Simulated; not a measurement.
# What PBE and r²SCAN cost for Rb4CdS3

The system is a crystal of composition Rb4CdS3. A run at the r²SCAN level (8 atoms, 6×6×6 k mesh) needed 3.1 min, on 1 thread of an Intel Xeon at 2.5 GHz (Skylake/Cascade Lake). Every run below took under five minutes.

Cell: 8 atoms, space group R3m, edges of 7.476 Å, angles of 77.7°, 49.11 Å³ per atom. Single points with forces and stress, computed with an electronic-structure code. Settings: no spin polarisation. Hardware for each run: 1 thread of an Intel Xeon at 2.5 GHz (Skylake/Cascade Lake).

| Method | Basis | k mesh | Gap (eV) | Pressure (GPa) | Largest force (eV/Å) | Wall time |
| --- | --- | --- | --- | --- | --- | --- |
| PBE | PAW, 420 eV | 3×3×3 | 1.17 | 0.0 | 0.009 | 12 s |
| r²SCAN | PAW, 500 eV | 6×6×6 | 1.61 | −0.3 | 0.100 | 3.1 min |

No cost ratio is given, since the runs differ in settings.

The r²SCAN run was launched with `dft run input.yaml --threads 1 --pin off --max-ram 2560MiB --backend cpu --events-out ev --progress --plain --runs-dir out`.

Times are wall-clock times, each measured once on a shared host, where other jobs can slow it. The program was a development build of December 2026, and later builds may differ in speed. Gaps are read on the k mesh, which can miss the band edges. The results hold for the settings shown, and need not be converged.
